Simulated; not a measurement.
C20H60Si9 at 2 levels of theory: results, times and hardware

C20H60Si9 has 89 atoms, and is taken here with a charge of −1 and with spin multiplicity 2. A run at the PBE0-D4/def2-TZVP level (1313 basis functions) finished in 26 s, on one NVIDIA H100 GPU and 4 threads of an AMD EPYC 7R13 (Zen 3). Every run below took under a minute.

Neighbour distances: Si–Si 2.36 to 2.37 Å, Si–C 1.90 to 1.92 Å, C–H 1.11 Å. Single points, computed with an electronic-structure code. Settings: def2-TZVP (1313 functions); unrestricted; no search from other starts; density fitting. Each run used one NVIDIA H100 GPU and 4 threads of an AMD EPYC 7R13 (Zen 3).

Method   Energy (hartree)  Wall time  Notes
PBE-D4   −3401.92637       17 s       started from an earlier run
PBE0-D4  −3402.32998       26 s

No ratio is drawn from the two times, since the runs differ in settings. The highest filled level lies above zero in at least one run, where the extra charge is then held only by the finite basis.

The PBE0-D4 run was launched with:
    dft run in.yaml --threads 4 --pin off --events-out ev --progress --plain --max-ram 46080MiB --backend cuda --devices 0, --max-vram 37GiB

Times are wall-clock times, each measured once on a shared host, where other jobs can slow it. Other jobs may have used the GPU too. The times of the program are those of a development build of December 2026. The results hold for the settings shown, and need not be converged.
